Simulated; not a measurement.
# The cost of calculations on K8Ta7AlO24

The system is a supercell of composition K8Ta7AlO24. A run at the HSE06 level (40 atoms, 1×1×1 shifted k mesh) needed 25 s, on one NVIDIA H100 GPU and 4 threads of an AMD EPYC 7R13 (Zen 3).

Cell: 40 atoms, edges of 7.971 Å, angles of 90°, 12.66 Å³ per atom. Single point with forces, populations and analysis of states, computed with an electronic-structure code. Settings: plane waves to 420 eV with PAW; a 1×1×1 shifted k mesh; no spin polarisation; symmetry off. HSE06 took 25 s on one NVIDIA H100 GPU and 4 threads of an AMD EPYC 7R13 (Zen 3). Result: gap 0.47 eV, largest force 0.123 eV/Å.

At one k point in this cell, the results of HSE06 may be off.

Starting cell: 40 atoms, edges of 7.971 Å, angles of 90°, 12.66 Å³ per atom. Its atoms' positions may differ from those above. Relaxation of the atoms, computed with an electronic-structure code. Further output: populations. Settings: plane waves to 420 eV with PAW; a 1×1×1 shifted k mesh; no spin polarisation; symmetry off. PBEsol took 5.2 s on one NVIDIA H100 GPU and 4 threads of an AMD EPYC 7R13 (Zen 3). Result: gap 0.02 eV.

The HSE06 run was launched with `dft run in.yaml --threads 4 --pin off --max-ram 38950MiB --runs-dir r --events-out ev --progress --plain --backend cuda --devices 0, --max-vram 37GiB`.

Times are wall-clock times, each measured once on a shared host, where other jobs can slow it. Other jobs may have used the GPU too. The program was a development build of December 2026, and later builds may differ in speed. Gaps lie between the cell's highest filled and lowest empty level on the k mesh. The 1×1×1 mesh is coarse, and a denser one would cost more. Results belong to these settings; their convergence is not shown here.
